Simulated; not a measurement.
# Timings for In2Cl6: PBE, CCSD(T) and more

In2Cl6 has 8 atoms, and is taken here as neutral and with spin multiplicity 1. A run at the CCSD(T)/def2-SVP level (160 basis functions) took 58 s, on 4 threads of an Arm Neoverse V1, building on an earlier run. Every run below took under a minute.

Neighbour distances: In–Cl 2.35 to 2.96 Å, Cl–Cl 2.21 Å. No bond of normal length joins In2Cl4 and Cl2, which come within 2.60 Å. Single points, computed with an electronic-structure code. Settings: no search from other starts. Each run used 4 threads of an Arm Neoverse V1.

| Method | Basis | Energy (hartree) | Correlation energy (hartree) | HOMO–LUMO gap (eV) | Dipole (D) | Wall time | Notes |
| --- | --- | --- | --- | --- | --- | --- | --- |
| PBE-D4 | def2-TZVP (322 functions) | −3140.71008 | – | 2.33 | 4.57 | 7.5 s | core potential; started from an earlier run; also forces |
| revPBE-D4 | def2-TZVP (322 functions) | −3141.43353 | – | 2.34 | – | 6.5 s | core potential; started from an earlier run |
| r²SCAN-D4 | def2-TZVP (322 functions) | −3141.77334 | – | 2.56 | – | 15 s | core potential; started from an earlier run |
| HF | STO-3G (108 functions) | −14093.56832 | – | 7.99 | – | 1.8 s |  |
| PBE0-D4 | def2-TZVP (322 functions) | −3140.90764 | – | 4.13 | – | 23 s | core potential; started from an earlier run |
| ωB97M-V | def2-TZVP (322 functions) | −3141.56751 | – | 8.16 | – | 38 s | core potential; started from an earlier run |
| PBE-QIDH | def2-TZVP (322 functions) | −3139.96795 | – | – | – | 25 s | 38 frozen orbitals; core potential; started from an earlier run |
| MP2 | def2-TZVP (322 functions) | −3137.40749 | −1.68707 | – | – | 19 s | 38 frozen orbitals; core potential; started from an earlier run |
| CCSD(T) | def2-SVP (160 functions) | −3135.84239 | −1.06596 | – | – | 58 s | 38 frozen orbitals; core potential; started from an earlier run |

No ratio to PBE-D4/def2-TZVP is drawn for the higher levels, since the runs differ in settings.

The CCSD(T)/def2-SVP run was launched with `dft run in.yaml --threads 4 --pin off --events-out ev --progress --plain --max-ram 4787MiB`.

Times are wall-clock times, each measured once on a shared host, where other jobs can slow it. The program was a development build of December 2026, and later builds may differ in speed. Results belong to these settings; their convergence is not shown here.
